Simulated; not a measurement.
# AlSiH2F2: results and run times by method

AlSiH2F2 (SMILES [F][AlH][SiH-]F) has 6 atoms, and is taken here with a charge of −1 and with spin multiplicity 1. A run at the r²SCAN-D4/def2-SVPD level (110 basis functions) needed 0.78 s, on 2 threads of an Intel Xeon 6975P-C (Granite Rapids). Every run below took under ten seconds.

Neighbour distances include: Al–Si 2.36 Å, Si–F 1.72 Å, Al–F 1.71 Å, Si–H 1.56 Å. Single points, computed with an electronic-structure code. Each one ran with 2 threads of an Intel Xeon 6975P-C (Granite Rapids).

| Method | Basis | Energy (hartree) | HOMO–LUMO gap (eV) | Wall time | Notes |
| --- | --- | --- | --- | --- | --- |
| r²SCAN-D4 | def2-SVPD (110 functions) | −732.50067 | 2.12 | 0.78 s | no search from other starts |
| HF | STO-3G (30 functions) | −721.68455 | – | 0.08 s |  |

No ratio is drawn from the two times, since the runs differ in settings. The highest filled level lies above zero in at least one run, where the extra charge is then held only by the finite basis.

The r²SCAN-D4/def2-SVPD run was launched with `dft run input.yaml --threads 2 --pin off --max-ram 4350MiB --events-out events.jsonl --progress --plain --runs-dir runs`.

Each time is the wall time of a single run on a host shared with other jobs, which makes it rough. The program was a development build of December 2026, and later builds may differ in speed. Unless noted, its times include a search for a lower state from other starts. Results belong to these settings; their convergence is not shown here.
